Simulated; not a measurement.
# How long does CCSD(T) take for CH4AlClGa?

CH4AlClGa has 8 atoms, and is taken here as neutral and with spin multiplicity 2. A run at the CCSD(T)/def2-SVP level (102 basis functions) finished in 7.8 s, on 2 threads of an AMD EPYC 9R45 (Zen 5).

Neighbour distances include: Ga–Cl 2.38 Å, Ga–Al 2.99 Å, Ga–C 2.01 Å, Al–Cl 2.41 Å. Single points, run with an electronic-structure code. Settings: unrestricted. Each run used 2 threads of an AMD EPYC 9R45 (Zen 5).
- MP2 (def2-TZVPP, 219 functions; 20 frozen orbitals): 2.8 s; energy −2665.58773 hartree, correlation energy −0.64826 hartree
- CCSD(T) (def2-SVP, 102 functions; 20 frozen orbitals): 7.8 s; energy −2664.99140 hartree, correlation energy −0.58543 hartree

No ratio is drawn from the two times, since the runs differ in settings.

The CCSD(T)/def2-SVP run was launched with `dft run input.yaml --threads 2 --pin off --max-ram 4350MiB --events-out events.jsonl --progress --plain --runs-dir runs`.

Times are wall-clock times, each measured once on a host shared with other jobs, which makes it rough. The program was a development build of December 2026, and later builds may differ in speed. Unless noted, its times include a search for a lower state from other starts. Results belong to these settings; their convergence is not shown here.
